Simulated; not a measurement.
CH3F3OTi: results and run times by method

CH3F3OTi has 9 atoms, and is taken here as neutral and with spin multiplicity 1. A run at the r²SCAN-D4/def2-SVP level (116 basis functions) finished in 0.86 s, on 2 threads of an AMD EPYC 9R45 (Zen 5). Every run below took under ten seconds.

Neighbour distances include: Ti–F 1.74 to 2.53 Å, Ti–O 2.29 Å, C–O 1.12 Å, Ti–H 1.61 to 1.62 Å. Single points, computed with an electronic-structure code. Each one ran with 2 threads of an AMD EPYC 9R45 (Zen 5).

Method     Basis                     Energy (hartree)  HOMO–LUMO gap (eV)  Wall time  Notes
r²SCAN-D4  def2-SVP (116 functions)  −1263.55321       3.82                0.86 s     no search from other starts
HF         STO-3G (46 functions)     −1247.06114       –                   0.16 s

No cost ratio is given, since the runs differ in settings.

The r²SCAN-D4/def2-SVP run was launched with:
    dft run input.yaml --threads 2 --pin off --max-ram 5220MiB --events-out events.jsonl --progress --plain --runs-dir runs

Each time is the wall time of a single run on a host shared with other jobs, which makes it rough. The times of the program are those of a development build of December 2026. Unless noted, its times include a search for a lower state from other starts. The results hold for the settings shown, and need not be converged.
